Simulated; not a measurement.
# How long does r²SCAN take for C2H2AlN?

C2H2AlN (SMILES C1[C-]2[Al+][N]12) has 6 atoms, and is taken here as neutral and with spin multiplicity 1. A run at the r²SCAN-D4/def2-SVP level (70 basis functions) took 1.2 s, on 2 threads of an Arm Neoverse V1.

Neighbour distances include: Al–N 1.90 Å, Al–C 2.09 Å, C–N 1.32 to 1.44 Å, C–C 1.48 Å. Single points, computed with an electronic-structure code. Each one ran with 2 threads of an Arm Neoverse V1.
- r²SCAN-D4 (def2-SVP, 70 functions; no search from other starts): 1.2 s; energy −374.20983 hartree
- HF (STO-3G, 26 functions): 0.10 s; energy −368.59138 hartree

No ratio is drawn from the two times, since the runs differ in settings.

The r²SCAN-D4/def2-SVP run was launched with `dft run input.yaml --threads 2 --pin off --max-ram 4350MiB --events-out events.jsonl --progress --plain --runs-dir runs`.

Each time is the wall time of a single run on a host shared with other jobs, which makes it rough. The times of the program are those of a development build of December 2026. Unless noted, its times include a search for a lower state from other starts. The results hold for the settings shown, and need not be converged.
